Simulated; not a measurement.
# B2SiH3F at 2 levels of theory: results, times and hardware

B2SiH3F (SMILES FBB=[SiH2]) has 7 atoms, and is taken here as neutral and with spin multiplicity 1. A run at the r²SCAN-D4/def2-SVP level (75 basis functions) finished in 3.9 s, on 1 thread of an Intel Xeon at 2.5 GHz (Skylake/Cascade Lake). Every run below took under ten seconds.

Neighbour distances include: B–Si 1.84 Å, B–F 1.35 Å, B–B 1.56 Å, Si–H 1.47 Å. Single points, computed with an electronic-structure code. Hardware for each run: 1 thread of an Intel Xeon at 2.5 GHz (Skylake/Cascade Lake).
- r²SCAN-D4 (def2-SVP, 75 functions; no search from other starts): 3.9 s; energy −440.45315 hartree, HOMO–LUMO gap 2.02 eV
- HF (STO-3G, 27 functions): 0.59 s; energy −434.01691 hartree

No ratio is drawn from the two times, since the runs differ in settings.

The r²SCAN-D4/def2-SVP run was launched with `dft run input.yaml --threads 1 --pin off --max-ram 2610MiB --events-out events.jsonl --progress --plain --runs-dir runs`.

Times are wall-clock times, each measured once on a shared host, where other jobs can slow it. The times of the program are those of a development build of December 2026. Unless noted, its times include a search for a lower state from other starts. Results belong to these settings; their convergence is not shown here.
